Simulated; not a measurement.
# How long does r²SCAN take for C4H3Cl2FO2?

C4H3Cl2FO2 (SMILES O=C1OC(C(Cl)Cl)C1F) has 12 atoms, and is taken here as neutral and with spin multiplicity 1. A run at the r²SCAN-D4/def2-SVP level (149 basis functions) finished in 2.3 s, on 4 threads of an Arm Neoverse V1. Every run below took under ten seconds.

Neighbour distances include: C–Cl 1.77 to 1.78 Å, C–F 1.35 Å, C–O 1.18 to 1.44 Å, C–C 1.52 to 1.55 Å. Single points, run with an electronic-structure code. Each run used 4 threads of an Arm Neoverse V1.

| Method | Basis | Energy (hartree) | Wall time | Notes |
| --- | --- | --- | --- | --- |
| r²SCAN-D4 | def2-SVP (149 functions) | −1324.03881 | 2.3 s | no search from other starts |
| HF | STO-3G (56 functions) | −1306.21692 | 0.28 s |  |

No ratio is drawn from the two times, since the runs differ in settings.

The r²SCAN-D4/def2-SVP run was launched with `dft run input.yaml --threads 4 --pin off --max-ram 7830MiB --events-out events.jsonl --progress --plain --runs-dir runs`.

Times are wall-clock times, each measured once on a shared host, where other jobs can slow it. The program was a development build of December 2026, and later builds may differ in speed. Unless noted, its times include a search for a lower state from other starts. The results hold for the settings shown, and need not be converged.
